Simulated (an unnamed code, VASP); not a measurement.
# The cost of calculations on Al32N33

The system is a supercell of composition Al32N33 with a charge of −3 per cell. A run at the HSE06 level (65 atoms, 1×1×1 shifted k mesh) needed 2.0 min in the unnamed code, on 7 threads of an Arm Neoverse V2.

Cell: 65 atoms, edges of 8.755 Å, angles of 90°, 10.33 Å³ per atom. Single point with forces, populations and analysis of states, run with the unnamed code. Settings: plane waves to 420 eV with PAW; a 1×1×1 shifted k mesh; no spin polarisation; symmetry off. HSE06 took 2.0 min on 7 threads of an Arm Neoverse V2. Result: gap 0.69 eV, largest force 0.246 eV/Å.

At one k point in this cell, the results of HSE06 may be off.

The cell is the same as above. Single point with forces and stress, run with VASP 6.6.1. Settings: plane waves to 520 eV with PAW (Al, N); a 1×1×1 shifted k mesh; no spin polarisation; symmetry off. PBEsol result: largest force 0.242 eV/Å.

The HSE06 run was launched with `dft run in.yaml --threads 7 --pin off --max-ram 13300MiB --runs-dir r --events-out ev --progress --plain`.

Times are wall-clock times, each measured once on a host shared with other jobs, which makes it rough. The times of the unnamed code are those of a development build of December 2026. Gaps lie between the cell's highest filled and lowest empty level on the k mesh. The 1×1×1 mesh is coarse, and a denser one would cost more. Results belong to these settings; their convergence is not shown here.
